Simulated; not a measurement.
# What PBEsol and HSE06 cost for Ti24SbO46

The system is a supercell of composition Ti24SbO46 with a charge of −1 per cell. A run at the HSE06 level (71 atoms, 1×1×1 shifted k mesh) took 21 s, on one NVIDIA GB200 GPU and 8 threads of an Arm Neoverse V2.

Cell: 71 atoms, edges of 9.183, 9.183 and 8.817 Å, angles of 90°, 10.47 Å³ per atom. Single point with forces, populations and analysis of states, computed with an electronic-structure code. Settings: plane waves to 420 eV with PAW; a 1×1×1 shifted k mesh; no spin polarisation; symmetry off. HSE06 took 21 s on one NVIDIA GB200 GPU and 8 threads of an Arm Neoverse V2. Result: gap 0.40 eV, largest force 0.768 eV/Å.

At one k point in this cell, the results of HSE06 may be off. The forces show that the atoms are well away from equilibrium.

Starting cell: 71 atoms, edges of 9.183, 9.183 and 8.817 Å, angles of 90°, 10.47 Å³ per atom. Its atoms' positions may differ from those above. Relaxation of the atoms, computed with an electronic-structure code. Further output: populations. Settings: plane waves to 420 eV with PAW; a 1×1×1 shifted k mesh; no spin polarisation; symmetry off. PBEsol took 26 s on one NVIDIA GB200 GPU and 8 threads of an Arm Neoverse V2. Result: gap 0.09 eV.

The HSE06 run was launched with `dft run in.yaml --threads 8 --pin off --max-ram 118750MiB --runs-dir r --events-out ev --progress --plain --backend cuda --devices 0, --max-vram 170GiB`.

Times are wall-clock times, each measured once on a host shared with other jobs, which makes it rough. Other jobs may have used the GPU too. The program was a development build of December 2026, and later builds may differ in speed. Gaps lie between the cell's highest filled and lowest empty level on the k mesh. The 1×1×1 mesh is coarse, and a denser one would cost more. The results hold for the settings shown, and need not be converged.
